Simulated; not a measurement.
# Timings for Si2H4Cl2: PBE and ωB97X-V

Si2H4Cl2 (SMILES Cl[SiH2][SiH2]Cl) has 8 atoms, and is taken here as neutral and with spin multiplicity 1. A geometry optimisation at the ωB97X-V/def2-SVP level (92 basis functions) finished in 1.8 min, on 1 thread of an Arm Neoverse V1. Every run below took under five minutes.

Neighbour distances at the start: Si–Cl 2.09 Å, Si–Si 2.35 Å, Si–H 1.50 to 1.51 Å. Geometry optimisations, run with an electronic-structure code. Settings: def2-SVP (92 functions). Each run used 1 thread of an Arm Neoverse V1.

| Method | Energy (hartree) | Dipole (D) | Wall time |
| --- | --- | --- | --- |
| PBE-D4 | −1500.72138 | 1.88 | 25 s |
| ωB97X-V | −1501.17481 | 2.23 | 1.8 min |

No ratio is drawn from the two times, because of possibly different numbers of steps.

The ωB97X-V run was launched with `dft run input.yaml --threads 1 --pin off --max-ram 2560MiB --backend cpu --events-out ev --progress --plain --runs-dir out`.

Times are wall-clock times, each measured once on a host shared with other jobs, which makes it rough. The times of the program are those of a development build of December 2026. Unless noted, its times include a search for a lower state from other starts. Results belong to these settings; their convergence is not shown here.
